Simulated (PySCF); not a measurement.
# C2H4BFS2: results and run times by method

C2H4BFS2 (SMILES FC1CSBS1) has 10 atoms, and is taken here as neutral and with spin multiplicity 1. A TDDFT calculation at the PBE0/def2-SVPD level (169 basis functions) needed 25 s in PySCF, on 1 thread of an Arm Neoverse V1. Every run below took under a minute.

Neighbour distances include: C–S 1.84 Å, B–S 1.77 to 1.78 Å, C–F 1.37 Å, C–C 1.51 Å. TDDFT calculations with polarisability, computed with PySCF 2.14.0 (with in-house routines). Settings: density fitting. Each one ran with 1 thread of an Arm Neoverse V1.

| Method | Basis | Lowest singlet excitation (eV) | HOMO–LUMO gap (eV) | Wall time | Notes |
| --- | --- | --- | --- | --- | --- |
| PBE0 | def2-SVPD (169 functions) | 5.47 | 6.43 | 25 s | 6 singlets and 2 triplets; also fields on a grid |
| ωB97X-D | cc-pVTZ (244 functions) | 5.76 | 10.04 | 29 s | 3 singlets; Tamm–Dancoff |

No cost ratio is given, since the runs differ in settings.

Each time is the wall time of a single run on a shared host, where other jobs can slow it. Results belong to these settings; their convergence is not shown here.
